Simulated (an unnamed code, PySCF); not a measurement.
# C5H11N at 3 levels of theory: results, times and hardware

C5H11N (SMILES CCCN1CC1) has 17 atoms, and is taken here as neutral and with spin multiplicity 1. A TDDFT calculation at the PBE0/def2-SVPD level (208 basis functions) finished in PySCF.

Neighbour distances: C–N 1.44 Å, C–C 1.48 to 1.53 Å, C–H 1.08 to 1.11 Å. Single points, computed with the unnamed code. Each one ran with 4 threads of an Arm Neoverse V2.

| Method | Basis | Energy (hartree) | Wall time | Notes |
| --- | --- | --- | --- | --- |
| r²SCAN-D4 | def2-SVP (139 functions) | −251.51649 | 1.5 s | no search from other starts |
| HF | STO-3G (41 functions) | −247.13766 | 0.14 s |  |

No ratio is drawn from the two times, since the runs differ in settings.

Another geometry was used too. Neighbour distances: C–N 1.44 Å, C–C 1.48 to 1.53 Å, C–H 1.08 to 1.10 Å. TDDFT calculation with polarisability and fields on a grid, computed with PySCF 2.14.0 (with in-house routines). Settings: def2-SVPD (208 functions); density fitting; PBE0 (6 singlets and 2 triplets). Result: lowest singlet excitation 6.54 eV, HOMO–LUMO gap 7.57 eV.

The r²SCAN-D4/def2-SVP run was launched with `dft run input.yaml --threads 4 --pin off --max-ram 8700MiB --events-out events.jsonl --progress --plain --runs-dir runs`.

Times are wall-clock times, each measured once on a shared host, where other jobs can slow it. The unnamed code was a development build of December 2026, and later builds may differ in speed. Unless noted, its times include a search for a lower state from other starts. Results belong to these settings; their convergence is not shown here.
